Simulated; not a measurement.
# What PBEsol and HSE06 cost for CuSi23O48

The system is a supercell of composition CuSi23O48 with a charge of −3 per cell. A run at the HSE06 level (72 atoms, 1×1×1 shifted k mesh) needed 21 s, on one NVIDIA GB300 GPU and 8 threads of an Arm Neoverse V2. Every run below took under a minute.

Cell: 72 atoms, edges of 9.902, 9.902 and 10.886 Å, angles of 90°, 90° and 120°, 12.84 Å³ per atom. Single point with forces, populations and analysis of states, run with an electronic-structure code. Settings: plane waves to 420 eV with PAW; a 1×1×1 shifted k mesh; no spin polarisation; symmetry off. HSE06 took 21 s on one NVIDIA GB300 GPU and 8 threads of an Arm Neoverse V2. Result: gap 3.51 eV, largest force 0.886 eV/Å.

The forces show that the atoms are well away from equilibrium.

Starting cell: 72 atoms, edges of 9.902, 9.902 and 10.886 Å, angles of 90°, 90° and 120°, 12.84 Å³ per atom. Its atoms' positions may differ from those above. Relaxation of the atoms, computed with an electronic-structure code. Further output: populations. Settings: plane waves to 420 eV with PAW; a 1×1×1 shifted k mesh; no spin polarisation; symmetry off. PBEsol took 18 s on one NVIDIA GB300 GPU and 8 threads of an Arm Neoverse V2. Result: gap 1.99 eV.

The HSE06 run was launched with `dft run in.yaml --threads 8 --pin off --max-ram 118750MiB --runs-dir r --events-out ev --progress --plain --backend cuda --devices 0,`.

Each time is the wall time of a single run on a host shared with other jobs, which makes it rough. Other jobs may have used the GPU too. The program was a development build of December 2026, and later builds may differ in speed. Gaps lie between the cell's highest filled and lowest empty level on the k mesh. The 1×1×1 mesh is coarse, and a denser one would cost more. The results hold for the settings shown, and need not be converged.
